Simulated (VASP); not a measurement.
# Timings for NaF: PBE and r²SCAN

The system is a periodic cell of composition NaF. A run at the r²SCAN level (2 atoms, 4×4×4 k mesh) finished in 19 s in VASP, with 1 MPI rank on an Intel Xeon. Every run below took under a minute.

Cell: 2 atoms, edges of 3.274 Å, angles of 60°, 12.41 Å³ per atom. Single points with forces and stress, run with VASP 6.6.1. Settings: a 4×4×4 k mesh; no spin polarisation.

| Method | Basis | Gap (eV) | Pressure (GPa) | Largest force (eV/Å) | Wall time | Hardware | Notes |
| --- | --- | --- | --- | --- | --- | --- | --- |
| PBE | PAW (F, Na_pv), 600 eV | 6.32 | 2.1 | 0.049 | 4.3 s | 1 MPI rank, Intel Xeon Platinum 8559C (Emerald Rapids) | also fields on a grid |
| r²SCAN | PAW (F, Na_pv), 660 eV | 7.19 | −2.0 | 0.050 | 19 s | 1 MPI rank, Intel Xeon |  |

No cost ratio is given, since the runs differ in hardware and settings. The time of r²SCAN includes a first step with PBE, which took 4.9 s.

Each step of the r²SCAN run was launched with `mpirun -np 1 vasp_std > vasp.out`.

Each time is the wall time of a single run on a host shared with other jobs, which makes it rough. Gaps are read on the k mesh, which can miss the band edges. Results belong to these settings; their convergence is not shown here.
